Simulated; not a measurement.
C5H8: results and run times by method

C5H8 (SMILES C=C=CCC) has 13 atoms, and is taken here as neutral and with spin multiplicity 3, which need not be its ground state. A run at the CCSD(T)/def2-SVP level (110 basis functions) took 5.1 min, on 1 thread of an Arm Neoverse V1. Every run below took under ten minutes.

Neighbour distances: C–C 1.30 to 1.52 Å, C–H 1.09 to 1.10 Å. Single points, computed with an electronic-structure code. Settings: def2-SVP (110 functions); unrestricted. Each run used 1 thread of an Arm Neoverse V1.

Method   Energy (hartree)  Correlation energy (hartree)  Wall time  Notes
BLYP     −194.85342        –                             28 s
PBE      −194.69415        –                             26 s
r²SCAN   −194.84761        –                             56 s
HF       −193.65413        –                             17 s
B3LYP    −194.97085        –                             31 s
BHLYP    −194.84440        –                             22 s
PBE0     −194.72774        –                             31 s
B2PLYP   −194.73003        –                             26 s       5 frozen orbitals
MP2      −194.28073        −0.62660                      19 s       5 frozen orbitals
RPA@PBE  −194.69975        −1.09228                      50 s       5 frozen orbitals
CCSD(T)  −194.37597        −0.72184                      5.1 min    5 frozen orbitals

No ratio to PBE is drawn for the higher levels, because of different settings or searches for a lower state. ⟨S²⟩ of the unrestricted determinant reaches 2.16, against 2.00 for a pure spin state. MP2 gives 87 % of the correlation energy of CCSD(T).

The CCSD(T) run was launched with:
    dft run in.yaml --threads 1 --pin off --max-ram 3480MiB --events-out events.jsonl --progress --plain --runs-dir runs

Each time is the wall time of a single run on a shared host, where other jobs can slow it. The times of the program are those of a development build of December 2026. Unless noted, its times include a search for a lower state from other starts. The results hold for the settings shown, and need not be converged.
